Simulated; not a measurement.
C2H6OSn at 8 levels of theory: results, times and hardware

C2H6OSn (SMILES C=C[O][SnH3]) has 10 atoms, and is taken here as neutral and with spin multiplicity 1. A run at the CCSD(T)/def2-TZVPP level (227 basis functions) took 38 s, on 4 threads of an AMD EPYC 9R45 (Zen 5). Every run below took under a minute.

Neighbour distances include: Sn–O 1.99 Å, C–O 1.34 Å, C–C 1.33 Å, Sn–H 1.70 Å. Single points, computed with an electronic-structure code. Settings: core potential. Hardware for each run: 4 threads of an AMD EPYC 9R45 (Zen 5).

Method     Basis                       Energy (hartree)  Correlation energy (hartree)  HOMO–LUMO gap (eV)  Dipole (D)  Wall time  Notes
PBE-D4     def2-TZVPP (227 functions)  −369.17911        –                             3.99                1.62        0.80 s     also forces
r²SCAN-D4  def2-TZVPP (227 functions)  −369.36398        –                             4.58                1.68        1.3 s      also forces
B3LYP-D4   def2-TZVPP (227 functions)  −369.46143        –                             5.49                1.69        1.3 s      also forces
PBE0-D4    def2-TZVPP (227 functions)  −369.19760        –                             5.95                –           0.80 s
ωB97X-V    def2-TZVPP (227 functions)  −369.30167        –                             10.10               –           2.4 s
B2PLYP     def2-TZVPP (227 functions)  −369.03408        –                             –                   –           1.8 s      7 frozen orbitals
MP2        def2-QZVPP (433 functions)  −368.62580        −1.14920                      –                   –           6.0 s      7 frozen orbitals
CCSD(T)    def2-TZVPP (227 functions)  −368.42368        −0.95665                      –                   –           38 s       7 frozen orbitals

With matching settings and hardware, B2PLYP/def2-TZVPP took about 0.77 times as long as ωB97X-V/def2-TZVPP, and CCSD(T)/def2-TZVPP about 16 times. A ratio under one can come from fewer iterations or a quieter host. No ratio to ωB97X-V/def2-TZVPP is drawn for MP2/def2-QZVPP, since the runs differ in settings.

The CCSD(T)/def2-TZVPP run was launched with:
    dft run in.yaml --threads 4 --pin off --events-out ev --progress --plain --max-ram 10444MiB

Times are wall-clock times, each measured once on a shared host, where other jobs can slow it. The program was a development build of December 2026, and later builds may differ in speed. Unless noted, its times include a search for a lower state from other starts. Results belong to these settings; their convergence is not shown here.
